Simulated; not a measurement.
# Timings for C5H4BF3: r²SCAN, CCSD(T) and more

C5H4BF3 (SMILES FC(F)(F)C1=CC=CB1) has 13 atoms, and is taken here as neutral and with spin multiplicity 1. A run at the CCSD(T)/def2-SVP level (146 basis functions) took 98 s, on 2 threads of an Intel Xeon at 2.7 GHz. Every run below took under five minutes.

Neighbour distances include: C–F 1.35 Å, C–C 1.35 to 1.51 Å, B–C 1.58 to 1.59 Å, C–H 1.09 to 1.10 Å. Single points, run with an electronic-structure code. Each run used 2 threads of an Intel Xeon at 2.7 GHz.

| Method | Basis | Energy (hartree) | Correlation energy (hartree) | Wall time | Notes |
| --- | --- | --- | --- | --- | --- |
| MP2 | def2-TZVPP (335 functions) | −516.44481 | −1.60309 | 35 s | 9 frozen orbitals |
| CCSD(T) | def2-SVP (146 functions) | −515.58190 | −1.35035 | 98 s | 9 frozen orbitals |

No ratio is drawn from the two times, since the runs differ in settings.

Another geometry was used too. Neighbour distances include: C–F 1.35 Å, C–C 1.34 to 1.49 Å, B–C 1.57 to 1.58 Å, C–H 1.08 Å. Single point, computed with an electronic-structure code. Settings: def2-SVP (146 functions); no search from other starts. r²SCAN-D4 took 5.4 s on 2 threads of an Intel Xeon at 2.7 GHz. Result: energy −516.62077 hartree, HOMO–LUMO gap 2.03 eV.

The CCSD(T)/def2-SVP run was launched with `dft run input.yaml --threads 2 --pin off --max-ram 5220MiB --events-out events.jsonl --progress --plain --runs-dir runs`.

Each time is the wall time of a single run on a shared host, where other jobs can slow it. The times of the program are those of a development build of December 2026. Unless noted, its times include a search for a lower state from other starts. The results hold for the settings shown, and need not be converged.
